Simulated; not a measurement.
# C3H6BrCl: results and run times by method

C3H6BrCl (SMILES ClCCCBr) has 11 atoms, and is taken here as neutral and with spin multiplicity 1. A run at the CCSD(T)/def2-SVP level (122 basis functions) needed 13 s, on 2 threads of an Intel Xeon 6975P-C (Granite Rapids). Every run below took under a minute.

Neighbour distances: C–Br 1.97 Å, C–Cl 1.81 Å, C–C 1.52 Å, C–H 1.10 Å. Single points, run with an electronic-structure code. Each run used 2 threads of an Intel Xeon 6975P-C (Granite Rapids).

| Method | Basis | Energy (hartree) | Correlation energy (hartree) | Wall time | Notes |
| --- | --- | --- | --- | --- | --- |
| MP2 | def2-TZVPP (267 functions) | −3150.06384 | −0.98917 | 6.3 s | 17 frozen orbitals |
| CCSD(T) | def2-SVP (122 functions) | −3149.33762 | −0.86722 | 13 s | 17 frozen orbitals |

No ratio is drawn from the two times, since the runs differ in settings.

Another geometry was used too. Neighbour distances: C–Br 1.95 Å, C–Cl 1.79 Å, C–C 1.52 Å, C–H 1.09 Å. Single point, run with an electronic-structure code. Settings: def2-SVP (122 functions); no search from other starts. r²SCAN-D4 took 1.2 s on 2 threads of an Intel Xeon 6975P-C (Granite Rapids). Result: energy −3151.63932 hartree, HOMO–LUMO gap 6.24 eV.

The CCSD(T)/def2-SVP run was launched with `dft run input.yaml --threads 2 --pin off --max-ram 5220MiB --events-out events.jsonl --progress --plain --runs-dir runs`.

Times are wall-clock times, each measured once on a host shared with other jobs, which makes it rough. The program was a development build of December 2026, and later builds may differ in speed. Unless noted, its times include a search for a lower state from other starts. Results belong to these settings; their convergence is not shown here.
